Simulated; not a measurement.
# C2H3O: results and run times by method

C2H3O has 6 atoms, and is taken here with a charge of +1 and with spin multiplicity 1. A run at the B3LYP-D4/def2-TZVPP level (135 basis functions) needed 1.6 s, on 2 threads of an Arm Neoverse V2. Every run below took under ten seconds.

Neighbour distances: C–C 1.25 Å, O–H 0.97 to 1.03 Å. No bond of normal length joins C2 and H3O, which come within 1.92 Å. Single points, run with an electronic-structure code. Settings: def2-TZVPP (135 functions). Each one ran with 2 threads of an Arm Neoverse V2.

| Method | Energy (hartree) | HOMO–LUMO gap (eV) | Wall time |
| --- | --- | --- | --- |
| PBE-D4 | −152.50693 | – | 0.95 s |
| r²SCAN-D4 | −152.58905 | – | 2.1 s |
| B3LYP-D4 | −152.68006 | – | 1.6 s |
| PBE0-D4 | −152.49062 | 2.51 | 1.4 s |
| ωB97M-V | −152.61310 | – | 9.0 s |

At the same numerical settings on the same kind of machine, ωB97M-V took about 4.4 times as long as r²SCAN-D4.

The B3LYP-D4 run was launched with `dft run in.yaml --threads 2 --pin off --events-out ev --progress --plain --max-ram 4352MiB`.

Each time is the wall time of a single run on a shared host, where other jobs can slow it. The times of the program are those of a development build of December 2026. Unless noted, its times include a search for a lower state from other starts. Results belong to these settings; their convergence is not shown here.
